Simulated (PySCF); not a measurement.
# C2H5F: results and run times by method

The system is C2H5F in a periodic box. A run at the G₀W₀@PBE0 level (8 atoms, 1×1×1 k mesh) took 11 s in PySCF, on 2 threads of an Arm Neoverse V2, building on an earlier run. Every run below took under a minute.

Cell: 8 atoms, edges of 13.000, 12.000 and 12.000 Å, angles of 90°. Single points, run with PySCF 2.14.0. Settings: Gaussian basis 6-31g* (all-electron); a 1×1×1 k mesh; no spin polarisation; integrals read from an earlier run. Each run used 2 threads of an Arm Neoverse V2.

| Method | Gap (eV) | Correlation energy (eV/atom) | Wall time | Notes |
| --- | --- | --- | --- | --- |
| RPA@PBE | – | −2.304 | 13 s | 3 frozen bands; time includes a second solve with a finite-size correction |
| G₀W₀@PBE0 | 16.76 | – | 11 s | 3 frozen bands |

No cost ratio is given, because of a start from an earlier run. The 16.76 eV of G₀W₀@PBE0 is a quasiparticle gap; its starting point has 11.73 eV.

The G₀W₀@PBE0 run was launched with `OMP_NUM_THREADS=2 python -u run.py > log`.

Times are wall-clock times, each measured once on a host shared with other jobs, which makes it rough. Gaps lie between the cell's highest filled and lowest empty level on the k mesh. Results belong to these settings; their convergence is not shown here.
